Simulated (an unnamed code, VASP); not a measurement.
# PtSe2: results and run times by method

The system is a sheet of composition PtSe2. A run at the HSE06 level (3 atoms, 12×12×1 k mesh) needed 24 min in the unnamed code, on 4 threads of an Intel Xeon 6975P-C (Granite Rapids).

Cell: 3 atoms, edges of 3.727, 3.727 and 28.960 Å, angles of 90°, 90° and 120°. Single points with analysis of states, run with the unnamed code. Settings: a 12×12×1 k mesh; no spin polarisation. Each one ran with 4 threads of an Intel Xeon 6975P-C (Granite Rapids).

| Method | Basis | Gap (eV) | Wall time | Notes |
| --- | --- | --- | --- | --- |
| LDA | PAW, 420 eV | 1.33 | 6.0 s |  |
| PBE | PAW, 420 eV | 1.40 | 6.3 s |  |
| r²SCAN | PAW, 500 eV | 1.62 | 13 s | also fields on a grid |
| HSE06 | PAW, 420 eV | 1.96 | 24 min |  |

On like hardware and at like settings, HSE06 took about 230 times as long as PBE. No ratio to PBE is drawn for r²SCAN, since the runs differ in settings. The gap is 0.56 eV wider with HSE06 than with PBE.

The cell is the same as above. Single points with forces and stress, computed with VASP 6.6.1. Settings: no spin polarisation.

| Method | Basis | k mesh | Gap (eV) | Largest force (eV/Å) | Notes |
| --- | --- | --- | --- | --- | --- |
| PBE | PAW (Pt, Se), 400 eV | 12×12×1 | 1.39 | 0.077 |  |
| r²SCAN | PAW (Pt, Se), 440 eV | 12×12×1 | 1.61 | 0.085 | also fields on a grid |
| HSE06 | PAW (Pt, Se), 400 eV | 8×8×1 | 1.95 | 0.366 | also fields on a grid |

Another structure of this composition, at the start: 3 atoms, edges of 3.730, 3.730 and 16.620 Å, angles of 90°, 90° and 120°. Relaxations of the atoms and part of the cell, computed with the unnamed code. Further output: fields on a grid. Settings: a 12×12×1 k mesh; no spin polarisation. Each run used 4 threads of an Intel Xeon Platinum 8375C (Ice Lake).

| Method | Basis | Gap (eV) | Wall time |
| --- | --- | --- | --- |
| PBE-D4 | PAW (an earlier set), 420 eV | 1.38 | 22 s |
| r²SCAN | PAW (an earlier set), 500 eV | 1.61 | 86 s |

No ratio is drawn from the two times, since the runs differ in settings.

The HSE06 (unnamed code) run was launched with `dft run input.yaml --threads 4 --pin off --max-ram 12288MiB --backend cpu --events-out ev --progress --plain --runs-dir out`.

Times are wall-clock times, each measured once on a shared host, where other jobs can slow it. The unnamed code was a development build of December 2026, and later builds may differ in speed. Gaps are read on the k mesh, which can miss the band edges. Results belong to these settings; their convergence is not shown here.
